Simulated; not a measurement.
# What PBE and RPA@PBE cost for Zr2S4

Zr2S4 has 6 atoms, and is taken here with a charge of −1 and with spin multiplicity 2. A run at the RPA@PBE/def2-TZVPD level (264 basis functions) needed 27 s, on 4 threads of an Arm Neoverse V1, building on an earlier run. Every run below took under five minutes.

Neighbour distances: Zr–Zr 2.79 Å, Zr–S 2.38 to 2.55 Å, S–S 2.14 Å. Single points, computed with an electronic-structure code. Settings: def2-TZVPD (264 functions); unrestricted; no search from other starts; core potential; started from an earlier run. Hardware for each run: 4 threads of an Arm Neoverse V1.

| Method | Energy (hartree) | Correlation energy (hartree) | Wall time | Notes |
| --- | --- | --- | --- | --- |
| BLYP-D4 | −1687.18803 | – | 18 s |  |
| PBE-D4 | −1686.59746 | – | 22 s | also forces |
| r²SCAN-D4 | −1687.17109 | – | 41 s |  |
| BHLYP-D4 | −1687.02530 | – | 1.7 min |  |
| LC-ωPBE | −1686.73440 | – | 45 s |  |
| PBE0-D4 | −1686.65326 | – | 55 s |  |
| MP2 | −1684.77617 | −1.27114 | 22 s | 20 frozen orbitals |
| RPA@PBE | −1685.40315 | −2.04610 | 27 s | 20 frozen orbitals |

No ratio to PBE-D4 is drawn for the higher levels, since the runs differ in settings. ⟨S²⟩ of the unrestricted determinant reaches 1.64, against 0.75 for a pure spin state.

The RPA@PBE run was launched with `dft run in.yaml --threads 4 --pin off --events-out ev --progress --plain --max-ram 4787MiB`.

Times are wall-clock times, each measured once on a shared host, where other jobs can slow it. The program was a development build of December 2026, and later builds may differ in speed. Results belong to these settings; their convergence is not shown here.
